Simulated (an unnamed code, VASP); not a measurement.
# MoCu at 2 levels of theory: results, times and hardware

The system is a crystal of composition MoCu. A run at the r²SCAN level (2 atoms, 12×12×12 k mesh) took 9.7 min in VASP, with 1 MPI rank on an AMD EPYC 7R13 (Zen 3).

Starting cell: 2 atoms, space group F-43m, edges of 3.848 Å, angles of 60°, 20.14 Å³ per atom. Relaxation of cell and atoms, run with the unnamed code. Settings: plane waves to 420 eV with PAW; a 6×6×6 k mesh; no spin polarisation; PBE. Result: relaxed volume 19.93 Å³/atom, no gap.

Another cell: 2 atoms, space group F-43m, edges of 3.523 Å, angles of 60°, 15.46 Å³ per atom. Single point, computed with VASP 6.6.1. Settings: plane waves to 660 eV with PAW (Cu, Mo_sv); a 12×12×12 k mesh; no spin polarisation. r²SCAN took 9.7 min with 1 MPI rank on an AMD EPYC 7R13 (Zen 3). Result: no gap, pressure 44.8 GPa.

The time of r²SCAN includes a first step with PBE, which took 2.2 min.

Each step of the r²SCAN run was launched with `mpirun -np 1 vasp_std > vasp.out`.

Each time is the wall time of a single run on a host shared with other jobs, which makes it rough. The results hold for the settings shown, and need not be converged.
